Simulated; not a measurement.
# Timings for C6H5Cl: LDA, CCSD(T) and more

C6H5Cl (SMILES Clc1ccccc1) has 12 atoms, and is taken here as neutral and with spin multiplicity 1. A run at the CCSD(T)/def2-TZVPP level (298 basis functions) needed 9.5 s, on one NVIDIA H100 GPU and 2 threads of an AMD EPYC 7R13 (Zen 3).

Neighbour distances: C–Cl 1.73 Å, C–C 1.39 Å, C–H 1.08 Å. Single points, run with an electronic-structure code.

| Method | Basis | Energy (hartree) | Correlation energy (hartree) | HOMO–LUMO gap (eV) | Dipole (D) | Wall time | Hardware | Notes |
| --- | --- | --- | --- | --- | --- | --- | --- | --- |
| LDA | def2-TZVPP (298 functions) | −688.32525 | – | 4.59 | – | 3.4 s | 1 × NVIDIA H100 + 2 threads, AMD EPYC 7R13 (Zen 3) |  |
| BLYP-D4 | def2-TZVPP (298 functions) | −691.87213 | – | 4.63 | – | 2.5 s | 1 × NVIDIA H100 + 2 threads, AMD EPYC 7R13 (Zen 3) |  |
| B97M-V | def2-TZVPP (298 functions) | −691.84351 | – | 5.08 | – | 3.9 s | 1 × NVIDIA H100 + 2 threads, AMD EPYC 7R13 (Zen 3) |  |
| r²SCAN-D4 | def2-TZVPP (298 functions) | −691.78340 | – | 5.01 | 1.65 | 3.0 s | 1 × NVIDIA H100 + 2 threads, AMD EPYC 7R13 (Zen 3) | also forces |
| HSE06-D4 | def2-TZVPP (298 functions) | −691.50458 | – | 5.82 | – | 4.7 s | 1 × NVIDIA H100 + 2 threads, AMD EPYC 7R13 (Zen 3) |  |
| PBE0-D4 | def2-TZVPP (298 functions) | −691.52616 | – | 6.59 | – | 2.8 s | 1 × NVIDIA H100 + 2 threads, AMD EPYC 7R13 (Zen 3) |  |
| ωB97X-V | def2-TZVPP (298 functions) | −691.80947 | – | 10.84 | – | 4.8 s | 1 × NVIDIA H100 + 2 threads, AMD EPYC 7R13 (Zen 3) |  |
| B2PLYP | def2-TZVPP (298 functions) | −691.61037 | – | – | – | 2.5 s | 1 × NVIDIA H100 + 2 threads, AMD EPYC 7R13 (Zen 3) | 11 frozen orbitals |
| MP2 | def2-QZVPP (562 functions) | −690.94675 | −1.21013 | – | – | 5.5 s | 1 × NVIDIA H100 + 2 threads, AMD EPYC 7R13 (Zen 3) | 11 frozen orbitals |
| RPA@PBE | def2-TZVPP (298 functions) | −691.44678 | −1.79432 | – | – | 3.0 s | 1 × NVIDIA H100 + 2 threads, AMD EPYC 7R13 (Zen 3) | 11 frozen orbitals |
| CCSD(T) | 6-31G (77 functions) | −690.12235 | −0.62395 | – | – | 4.6 s | 2 threads, AMD EPYC 7R13 (Zen 3) | 11 frozen orbitals |
| CCSD(T) | def2-TZVPP (298 functions) | −690.93919 | −1.22470 | – | – | 9.5 s | 1 × NVIDIA H100 + 2 threads, AMD EPYC 7R13 (Zen 3) | 11 frozen orbitals |

No ratio to LDA/def2-TZVPP is drawn for the higher levels, because of different hardware or settings or a GPU on a shared host.

Neighbour distances at the start: C–Cl 1.75 Å, C–C 1.40 Å, C–H 1.10 Å. Geometry optimisations, run with an electronic-structure code. Each run used 4 threads of an Intel Xeon at 2.5 GHz (Skylake/Cascade Lake).

| Method | Basis | Energy (hartree) | Dipole (D) | Wall time |
| --- | --- | --- | --- | --- |
| LDA | def2-SVP (127 functions) | −687.91071 | 1.30 | 12 s |
| r²SCAN-D4 | def2-TZVPP (298 functions) | −691.78352 | 1.69 | 74 s |
| B3LYP-D4 | def2-TZVPP (298 functions) | −691.98656 | 1.70 | 92 s |

No ratio to LDA/def2-SVP is drawn for r²SCAN-D4/def2-TZVPP or B3LYP-D4/def2-TZVPP, since the runs differ in settings.

The CCSD(T)/def2-TZVPP run was launched with `dft run in.yaml --threads 2 --pin off --events-out ev --progress --plain --max-ram 22528MiB --backend cuda --devices 0, --max-vram 18GiB`.

Times are wall-clock times, each measured once on a host shared with other jobs, which makes it rough. Other jobs may have used the GPU too. The times of the program are those of a development build of December 2026. Unless noted, its times include a search for a lower state from other starts. Results belong to these settings; their convergence is not shown here.
